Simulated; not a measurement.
C2HGe: results and run times by method

C2HGe has 4 atoms, and is taken here as neutral and with spin multiplicity 2. A run at the CCSDT(Q)/cc-pVDZ level (60 basis functions) needed 60 s, on 1 thread of an Arm Neoverse V2. Every run below took under five minutes.

Neighbour distances: Ge–C 1.97 to 2.00 Å, C–C 1.29 Å, C–H 1.08 Å. Single points, run with an electronic-structure code. Each run used 1 thread of an Arm Neoverse V2.

Method               Basis                   Energy (hartree)  Correlation energy (hartree)  Wall time  Notes
PBE                  cc-pVDZ (60 functions)  −2153.24337       –                             3.2 s      unrestricted
r²SCAN               cc-pVDZ (60 functions)  −2153.59672       –                             9.5 s      unrestricted
HF                   cc-pVDZ (60 functions)  −2151.53493       –                             3.9 s      unrestricted
B3LYP                cc-pVDZ (60 functions)  −2153.70143       –                             2.7 s      unrestricted
PBE0                 cc-pVDZ (60 functions)  −2153.29748       –                             2.6 s      unrestricted
ωB97M-V              cc-pVDZ (60 functions)  −2153.51536       –                             12 s       unrestricted
B2PLYP               cc-pVDZ (60 functions)  −2153.15691       –                             3.3 s      16 frozen orbitals; unrestricted
MP2                  cc-pVDZ (60 functions)  −2151.86386       −0.33724                      3.4 s      11 frozen orbitals; restricted open-shell
RPA@PBE              cc-pVDZ (60 functions)  −2152.01271       −0.51105                      6.0 s      16 frozen orbitals; unrestricted
FIC-NEVPT4(SD)(5,6)  STO-3G (29 functions)   −2127.14820       –                             2.6 s      restricted open-shell
CCSD(T)              cc-pVDZ (60 functions)  −2151.88304       −0.34811                      7.5 s      16 frozen orbitals; unrestricted
CCSDT                STO-3G (29 functions)   −2127.15057       −0.19362                      2.1 s      16 frozen orbitals; restricted open-shell
CCSDT(Q)             cc-pVDZ (60 functions)  −2151.88551       −0.35057                      60 s       16 frozen orbitals; unrestricted

No ratio to PBE/cc-pVDZ is drawn for the higher levels, because of different settings or searches for a lower state. CCSDT(Q)/cc-pVDZ lies 2.47 millihartree below CCSD(T)/cc-pVDZ.

The CCSDT(Q)/cc-pVDZ run was launched with:
    dft run in.yaml --threads 1 --pin off --events-out ev --progress --plain --max-ram 2393MiB

Times are wall-clock times, each measured once on a shared host, where other jobs can slow it. The times of the program are those of a development build of December 2026. Unless noted, its times include a search for a lower state from other starts. Results belong to these settings; their convergence is not shown here.
